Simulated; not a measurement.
# What r²SCAN and CCSD(T) cost for Si3F

Si3F (SMILES F[Si+]=[Si]=[Si]) has 4 atoms, and is taken here with a charge of +1 and with spin multiplicity 3, which need not be its ground state. A run at the CCSD(T)/def2-TZVPP level (157 basis functions) took 6.0 min, on 1 thread of an AMD EPYC (Zen 3). Every run below took under ten minutes.

Neighbour distances: Si–Si 2.24 to 2.31 Å, Si–F 1.63 Å. Single points, run with an electronic-structure code. Settings: unrestricted. Each run used 1 thread of an AMD EPYC (Zen 3).
- r²SCAN-D4 (def2-SVP, 68 functions; no search from other starts): 13 s; energy −967.45882 hartree
- HF (STO-3G, 32 functions): 4.2 s; energy −954.57377 hartree

No ratio is drawn from the two times, since the runs differ in settings.

Another geometry was used too. Neighbour distances: Si–Si 2.27 to 2.64 Å, Si–F 1.61 Å. Single point, computed with an electronic-structure code. Settings: def2-TZVPP (157 functions); unrestricted. CCSD(T) (16 frozen orbitals) took 6.0 min on 1 thread of an AMD EPYC (Zen 3). Result: energy −966.53290 hartree, correlation energy −0.55079 hartree.

⟨S²⟩ of the unrestricted determinant reaches 2.15, against 2.00 for a pure spin state.

The CCSD(T)/def2-TZVPP run was launched with `dft run input.yaml --threads 1 --pin off --max-ram 2610MiB --events-out events.jsonl --progress --plain --runs-dir runs`.

Times are wall-clock times, each measured once on a shared host, where other jobs can slow it. The program was a development build of December 2026, and later builds may differ in speed. Unless noted, its times include a search for a lower state from other starts. Results belong to these settings; their convergence is not shown here.
